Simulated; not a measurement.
CHSi2 at 12 levels of theory: results, times and hardware

CHSi2 has 4 atoms, and is taken here with a charge of +1 and with spin multiplicity 3, which need not be its ground state. A run at the CCSDT(Q)/cc-pVDZ level (55 basis functions) finished in 54 s, on 1 thread of an Arm Neoverse V2. Every run below took under a minute.

Neighbour distances: Si–Si 2.43 Å, Si–C 1.73 to 1.75 Å, Si–H 1.50 Å. Single points, run with an electronic-structure code.

Method            Basis                    Energy (hartree)  Correlation energy (hartree)  Wall time  Hardware                                            Notes
PBE               cc-pVDZ (55 functions)   −616.85874        –                             2.8 s      1 thread, Arm Neoverse V2                           unrestricted
r²SCAN            cc-pVDZ (55 functions)   −617.12486        –                             8.0 s      1 thread, Arm Neoverse V2                           unrestricted
HF                cc-pVDZ (55 functions)   −615.86800        –                             1.6 s      1 thread, Arm Neoverse V2                           unrestricted
B3LYP             cc-pVDZ (55 functions)   −617.23357        –                             2.2 s      1 thread, Arm Neoverse V2                           unrestricted
PBE0              cc-pVDZ (55 functions)   −616.90770        –                             2.4 s      1 thread, Arm Neoverse V2                           unrestricted
ωB97M-V           cc-pVDZ (55 functions)   −617.14744        –                             11 s       1 thread, Arm Neoverse V2                           unrestricted
B2PLYP            cc-pVDZ (55 functions)   −616.91012        –                             6.0 s      1 thread, Arm Neoverse V2                           11 frozen orbitals; unrestricted
MP2               cc-pVDZ (55 functions)   −616.10630        −0.23831                      1.8 s      1 thread, Arm Neoverse V2                           11 frozen orbitals; unrestricted
RPA@PBE           cc-pVDZ (55 functions)   −616.29463        −0.46402                      5.5 s      1 thread, Arm Neoverse V2                           11 frozen orbitals; unrestricted
SC-NEVPT2(10,10)  cc-pVDZ (55 functions)   −616.11339        –                             27 s       1 thread, Arm Neoverse V2                           frozen core; restricted open-shell
CCSD(T)           cc-pVDZ (55 functions)   −616.16183        −0.29383                      9.5 s      1 thread, Arm Neoverse V2                           11 frozen orbitals; unrestricted
CCSD(T)           cc-pVTZ (112 functions)  −616.25124        −0.34723                      8.0 s      1 × NVIDIA H100 + 2 threads, AMD EPYC 7R13 (Zen 3)  11 frozen orbitals; unrestricted
CCSDT(Q)          cc-pVDZ (55 functions)   −616.16610        −0.29810                      54 s       1 thread, Arm Neoverse V2                           11 frozen orbitals; unrestricted

No ratio to PBE/cc-pVDZ is drawn for the higher levels, because of different hardware or settings or searches for a lower state. ⟨S²⟩ of the unrestricted determinant reaches 2.22, against 2.00 for a pure spin state. CCSDT(Q)/cc-pVDZ lies 4.27 millihartree below CCSD(T)/cc-pVDZ. The T1 diagnostic reaches 0.056, so coupled cluster is less dependable here than usual.

The CCSDT(Q)/cc-pVDZ run was launched with:
    dft run in.yaml --threads 1 --pin off --events-out ev --progress --plain --max-ram 2393MiB

Times are wall-clock times, each measured once on a shared host, where other jobs can slow it. Other jobs may have used the GPU too. The program was a development build of December 2026, and later builds may differ in speed. Unless noted, its times include a search for a lower state from other starts. Results belong to these settings; their convergence is not shown here.
